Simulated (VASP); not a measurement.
# The cost of calculations on Mg3CuO4

The system is a crystal of composition Mg3CuO4. A relaxation of cell and atoms at the r²SCAN+U level (8 atoms, 6×6×6 k mesh) finished in 28 min in VASP, with 1 MPI rank on an AMD EPYC (Zen 3).

Starting cell: 8 atoms, space group Pm-3m, edges of 4.200 Å, angles of 90°, 9.26 Å³ per atom. Relaxations of cell and atoms, run with VASP 6.6.1.
- LDA (plane waves to 600 eV with PAW (Cu, Mg, O); 5×5×5 mesh; spin-polarised; also populations): 1.7 min with 1 MPI rank on an Intel Xeon; relaxed volume 8.84 Å³/atom, no gap, net moment 0.00 μB
- PBE (plane waves to 600 eV with PAW (Cu, Mg, O); 4×4×4 mesh; no spin polarisation): 53 s with 1 MPI rank on an Intel Xeon 6975P-C (Granite Rapids); relaxed volume 9.55 Å³/atom, no gap
- r²SCAN+U (plane waves to 660 eV with PAW (Cu, Mg, O); 6×6×6 mesh; U = 3.5 eV on Cu; spin-polarised; also populations): 28 min with 1 MPI rank on an AMD EPYC (Zen 3); relaxed volume 9.18 Å³/atom, no gap, net moment 0.97 μB

No ratio to PBE is drawn for r²SCAN+U, since the runs differ in hardware and settings. The time of r²SCAN+U includes a first relaxation with PBE, which took 4.8 min.

Each step of the r²SCAN+U run was launched with `mpirun -np 1 vasp_std > vasp.out`.

Times are wall-clock times, each measured once on a host shared with other jobs, which makes it rough. Results belong to these settings; their convergence is not shown here.
